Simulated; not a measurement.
# How long does r²SCAN take for C3H4ClF?

C3H4ClF (SMILES FC1(Cl)CC1) has 9 atoms, and is taken here as neutral and with spin multiplicity 1. A run at the r²SCAN-D4/def2-SVP level (94 basis functions) finished in 1.7 s, on 2 threads of an Arm Neoverse V2. Every run below took under ten seconds.

Neighbour distances: C–Cl 1.76 Å, C–F 1.36 Å, C–C 1.49 to 1.51 Å, C–H 1.08 Å. Single points, run with an electronic-structure code. Each one ran with 2 threads of an Arm Neoverse V2.

| Method | Basis | Energy (hartree) | Wall time | Notes |
| --- | --- | --- | --- | --- |
| r²SCAN-D4 | def2-SVP (94 functions) | −676.27712 | 1.7 s | no search from other starts |
| HF | STO-3G (33 functions) | −667.11836 | 0.12 s |  |

No ratio is drawn from the two times, since the runs differ in settings.

The r²SCAN-D4/def2-SVP run was launched with `dft run input.yaml --threads 2 --pin off --max-ram 4350MiB --events-out events.jsonl --progress --plain --runs-dir runs`.

Times are wall-clock times, each measured once on a host shared with other jobs, which makes it rough. The times of the program are those of a development build of December 2026. Unless noted, its times include a search for a lower state from other starts. Results belong to these settings; their convergence is not shown here.
